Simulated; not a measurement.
# CH2Cl3In at 2 levels of theory: results, times and hardware

CH2Cl3In (SMILES Cl.[Cl+]1[CH]2[Cl+][In-2]12) has 7 atoms, and is taken here as neutral and with spin multiplicity 1. A run at the r²SCAN-D4/def2-SVP level (104 basis functions) took 0.98 s, on 2 threads of an Intel Xeon 6975P-C (Granite Rapids). Every run below took under ten seconds.

Neighbour distances include: In–Cl 2.74 to 2.80 Å, In–C 2.42 Å, C–Cl 1.81 to 1.82 Å, Cl–H 1.29 Å. No bond of normal length joins CHCl2In and HCl, which come within 2.26 Å. Single points, run with an electronic-structure code. Each run used 2 threads of an Intel Xeon 6975P-C (Granite Rapids).

| Method | Basis | Energy (hartree) | HOMO–LUMO gap (eV) | Wall time | Notes |
| --- | --- | --- | --- | --- | --- |
| r²SCAN-D4 | def2-SVP (104 functions) | −1609.52410 | 3.84 | 0.98 s | no search from other starts; core potential |
| HF | STO-3G (61 functions) | −7085.10692 | – | 0.38 s |  |

No cost ratio is given, since the runs differ in settings.

The r²SCAN-D4/def2-SVP run was launched with `dft run input.yaml --threads 2 --pin off --max-ram 4350MiB --events-out events.jsonl --progress --plain --runs-dir runs`.

Each time is the wall time of a single run on a host shared with other jobs, which makes it rough. The program was a development build of December 2026, and later builds may differ in speed. Unless noted, its times include a search for a lower state from other starts. The results hold for the settings shown, and need not be converged.
